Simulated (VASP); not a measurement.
# What RPBE and r²SCAN cost for BPO4

The system is a periodic cell of composition BPO4. A run at the r²SCAN level (6 atoms, 5×5×6 shifted k mesh) took 4.6 min in VASP, with 1 MPI rank on an AMD EPYC 9R45 (Zen 5). Every run below took under five minutes.

Cell: 6 atoms, space group P1, edges of 4.343, 4.319 and 4.508 Å, angles of 60.8°, 61.1° and 89.7°, 10.26 Å³ per atom. Single points with forces and stress, run with VASP 6.6.1. Settings: a 5×5×6 shifted k mesh; no spin polarisation.

| Method | Basis | Gap (eV) | Pressure (GPa) | Largest force (eV/Å) | Wall time | Hardware | Notes |
| --- | --- | --- | --- | --- | --- | --- | --- |
| RPBE | PAW (B, O, P), 600 eV | 7.90 | 17.6 | 4.595 | 69 s | 1 MPI rank, Intel Xeon 6975P-C (Granite Rapids) |  |
| r²SCAN | PAW (B, O, P), 520 eV | 8.40 | 7.7 | 4.443 | 4.6 min | 1 MPI rank, AMD EPYC 9R45 (Zen 5) | also fields on a grid |

No ratio is drawn from the two times, since the runs differ in hardware and settings. The forces show that the atoms are well away from equilibrium. The time of r²SCAN includes a first step with PBE, which took 47 s. A busy host probably lengthened the run of r²SCAN.

Each step of the r²SCAN run was launched with `mpirun -np 1 vasp_std > vasp.out`.

Each time is the wall time of a single run on a shared host, where other jobs can slow it. Gaps are read on the k mesh, which can miss the band edges. Results belong to these settings; their convergence is not shown here.
